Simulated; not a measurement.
# How long does HSE06 take for Pb19Sn5O48?

The system is a periodic cell of composition Pb19Sn5O48. A run at the HSE06 level (72 atoms, 1×1×1 k mesh) needed 18 s, on one NVIDIA GB200 GPU and 8 threads of an Arm Neoverse V2.

Cell: 72 atoms, space group P1, edges of 9.951, 9.842 and 10.088 Å, angles of 90°, 13.72 Å³ per atom. Single point with forces, populations and analysis of states, computed with an electronic-structure code. Settings: plane waves to 420 eV with PAW; a 1×1×1 k mesh; no spin polarisation. HSE06 took 18 s on one NVIDIA GB200 GPU and 8 threads of an Arm Neoverse V2. Result: gap 0.70 eV, largest force 0.185 eV/Å.

Starting cell: 72 atoms, space group P1, edges of 9.908, 9.908 and 10.117 Å, angles of 90°, 13.79 Å³ per atom. Relaxation of the atoms and part of the cell, computed with an electronic-structure code. Further output: populations. Settings: plane waves to 420 eV with PAW; a 1×1×1 shifted k mesh; no spin polarisation; symmetry off. PBEsol took 8.0 s on one NVIDIA GB200 GPU and 8 threads of an Arm Neoverse V2. Result: relaxed volume 13.72 Å³/atom, gap 0.69 eV.

The HSE06 run was launched with `dft run in.yaml --threads 8 --pin off --max-ram 118750MiB --runs-dir r --events-out ev --progress --plain --backend cuda --devices 0, --max-vram 170GiB`.

Each time is the wall time of a single run on a host shared with other jobs, which makes it rough. Other jobs may have used the GPU too. The times of the program are those of a development build of December 2026. Gaps are read on the k mesh, which can miss the band edges. Results belong to these settings; their convergence is not shown here.
